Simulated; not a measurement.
# Timings for C7H16B9Co: PBE, CCSD(T) and more

C7H16B9Co has 33 atoms, and is taken here as neutral and with spin multiplicity 1. A run at the CCSD(T)/def2-SVP level (335 basis functions) needed 53 s, on one NVIDIA H100 GPU and 2 threads of an AMD EPYC 7R13 (Zen 3), building on an earlier run. Every run below took under a minute.

Neighbour distances include: Co–C 2.03 to 2.07 Å, Co–B 2.02 to 2.05 Å, C–C 1.42 to 1.43 Å, B–C 1.70 to 1.71 Å. Single points, run with an electronic-structure code. Settings: no search from other starts. Each one ran with one NVIDIA H100 GPU and 2 threads of an AMD EPYC 7R13 (Zen 3).
- PBE-D4 (def2-SVP, 335 functions; started from an earlier run): 6.5 s; energy −1881.62167 hartree, HOMO–LUMO gap 2.54 eV
- r²SCAN-D4 (def2-TZVP, 637 functions; density fitting; started from an earlier run): 9.0 s; energy −1882.92088 hartree, HOMO–LUMO gap 2.89 eV
- HF (STO-3G, 114 functions): 5.5 s; energy −1856.81274 hartree, HOMO–LUMO gap 14.33 eV
- PBE0-D4 (def2-SVP, 335 functions; started from an earlier run): 4.2 s; energy −1881.68581 hartree, HOMO–LUMO gap 5.39 eV
- RPA@PBE (def2-SVP, 335 functions; 21 frozen orbitals; started from an earlier run): 6.5 s; energy −1880.83704 hartree, correlation energy −3.73868 hartree
- CCSD(T) (def2-SVP, 335 functions; 21 frozen orbitals; started from an earlier run): 53 s; energy −1879.89161 hartree, correlation energy −2.59489 hartree

No ratio to PBE-D4/def2-SVP is drawn for the higher levels, because of different settings or a start from an earlier run.

The CCSD(T)/def2-SVP run was launched with `dft run in.yaml --threads 2 --pin off --events-out ev --progress --plain --max-ram 32768MiB --backend cuda --devices 0, --max-vram 18GiB`.

Each time is the wall time of a single run on a host shared with other jobs, which makes it rough. Other jobs may have used the GPU too. The program was a development build of December 2026, and later builds may differ in speed. The results hold for the settings shown, and need not be converged.
